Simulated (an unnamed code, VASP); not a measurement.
# Timings for HfAs4Te2: r²SCAN

The system is a crystal of composition HfAs4Te2. A relaxation of cell and atoms at the r²SCAN+rVV10 level (7 atoms, 4×6×4 k mesh) needed 1.8 min in the unnamed code, on 4 threads of an Arm Neoverse V1.

Starting cell: 7 atoms, space group P2/m, edges of 6.822, 3.898 and 6.840 Å, angles of 90°, 107.9° and 90°, 24.73 Å³ per atom. Relaxation of cell and atoms, computed with the unnamed code. Settings: plane waves to 500 eV with PAW; a 4×6×4 k mesh; no spin polarisation. r²SCAN+rVV10 took 1.8 min on 4 threads of an Arm Neoverse V1. Result: relaxed volume 25.18 Å³/atom, no gap.

The cell is the same as at the start above. Single point with forces and stress, computed with VASP 6.6.1. Settings: plane waves to 500 eV with PAW (As, Hf_pv, Te); a 4×6×4 k mesh; no spin polarisation; PBEsol. Result: no gap, pressure 0.1 GPa, largest force 0.027 eV/Å.

The r²SCAN+rVV10 run was launched with `dft run input.yaml --threads 4 --pin off --max-ram 4608MiB --backend cpu --events-out ev --progress --plain --runs-dir out`.

Each time is the wall time of a single run on a shared host, where other jobs can slow it. The times of the unnamed code are those of a development build of December 2026. The results hold for the settings shown, and need not be converged.
